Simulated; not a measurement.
Timings for Pt3Pd: PBE, RPA@PBE and more

Pt3Pd has 4 atoms, and is taken here as neutral and with spin multiplicity 5, which need not be its ground state. A run at the RPA@PBE/def2-TZVP level (160 basis functions) finished in 10 s, on 4 threads of an AMD EPYC 7B13 (Zen 3), building on an earlier run. Every run below took under a minute.

Neighbour distances: Pt–Pt 2.55 Å, Pt–Pd 2.57 Å. Single points, computed with an electronic-structure code. Settings: def2-TZVP (160 functions); unrestricted; no search from other starts; core potential; started from an earlier run. Each run used 4 threads of an AMD EPYC 7B13 (Zen 3).

Method     Energy (hartree)  Correlation energy (hartree)  Wall time  Notes
PBE-D4     −486.13688        –                             7.5 s
r²SCAN-D4  −486.15796        –                             27 s
HF         −482.28025        –                             13 s
B3LYP-D4   −486.11636        –                             19 s
LC-ωPBE    −485.93085        –                             21 s
PBE0-D4    −485.89843        –                             15 s
MP2        −484.05163        −1.77138                      13 s       no frozen orbitals
RPA@PBE    −484.50964        −2.44921                      10 s       no frozen orbitals

No ratio to PBE-D4 is drawn for the higher levels, because of a start from an earlier run. ⟨S²⟩ of the unrestricted determinant reaches 6.24, against 6.00 for a pure spin state.

The RPA@PBE run was launched with:
    dft run in.yaml --threads 4 --pin off --events-out ev --progress --plain --max-ram 3916MiB

Each time is the wall time of a single run on a shared host, where other jobs can slow it. The times of the program are those of a development build of December 2026. Results belong to these settings; their convergence is not shown here.
